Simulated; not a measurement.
# Timings for SiPF: r²SCAN, CCSD(T) and more

SiPF (SMILES F[Si]#P) has 3 atoms, and is taken here as neutral and with spin multiplicity 1. A run at the CCSD(T)/def2-TZVPP level (115 basis functions) needed 4.2 s, on 1 thread of an Arm Neoverse V2. Every run below took under ten seconds.

Neighbour distances: Si–P 1.95 Å, Si–F 1.60 Å. Single points, computed with an electronic-structure code. Each run used 1 thread of an Arm Neoverse V2.

| Method | Basis | Energy (hartree) | Correlation energy (hartree) | HOMO–LUMO gap (eV) | Dipole (D) | Wall time | Notes |
| --- | --- | --- | --- | --- | --- | --- | --- |
| PBE0 | def2-TZVPD (126 functions) | −730.38265 | – | 4.08 | 1.18 | 2.9 s | also forces |
| CCSD(T) | def2-TZVPP (115 functions) | −729.67956 | −0.54094 | – | – | 4.2 s | 11 frozen orbitals |

No cost ratio is given, since the runs differ in settings.

Another geometry was used too. Neighbour distances: Si–P 2.00 Å, Si–F 1.59 Å. Single point, run with an electronic-structure code. Settings: def2-SVP (50 functions); no search from other starts. r²SCAN-D4 took 1.1 s on 1 thread of an Arm Neoverse V2. Result: energy −730.28879 hartree, HOMO–LUMO gap 2.57 eV.

The CCSD(T)/def2-TZVPP run was launched with `dft run input.yaml --threads 1 --pin off --max-ram 2610MiB --events-out events.jsonl --progress --plain --runs-dir runs`.

Each time is the wall time of a single run on a shared host, where other jobs can slow it. The times of the program are those of a development build of December 2026. Unless noted, its times include a search for a lower state from other starts. Results belong to these settings; their convergence is not shown here.
